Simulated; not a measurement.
# Y3Ir: results and run times by method

The system is a crystal of composition Y3Ir. A relaxation of cell and atoms at the r²SCAN level (4 atoms, 4×4×4 k mesh) needed 36 s, on 1 thread of a virtual AMD Turin (Zen 5).

Starting cell: 4 atoms, space group Fm-3m, edges of 5.482 Å, angles of 60°, 29.12 Å³ per atom. Relaxations of cell and atoms, computed with an electronic-structure code. Settings: a 4×4×4 k mesh; no spin polarisation.

| Method | Basis | Relaxed volume (Å³/atom) | Gap (eV) | Wall time | Hardware |
| --- | --- | --- | --- | --- | --- |
| PBE | PAW, 420 eV | 24.17 | none | 6.2 s | 1 thread, Intel Xeon Platinum 8488C (Sapphire Rapids) |
| r²SCAN | PAW, 500 eV | 24.01 | none | 36 s | 1 thread, virtual AMD Turin (Zen 5) |

No ratio is drawn from the two times, since the runs differ in hardware and settings.

The r²SCAN run was launched with `dft run input.yaml --threads 1 --pin off --max-ram 3072MiB --backend cpu --events-out ev --progress --plain --runs-dir out`.

Each time is the wall time of a single run on a host shared with other jobs, which makes it rough. The program was a development build of December 2026, and later builds may differ in speed. Results belong to these settings; their convergence is not shown here.
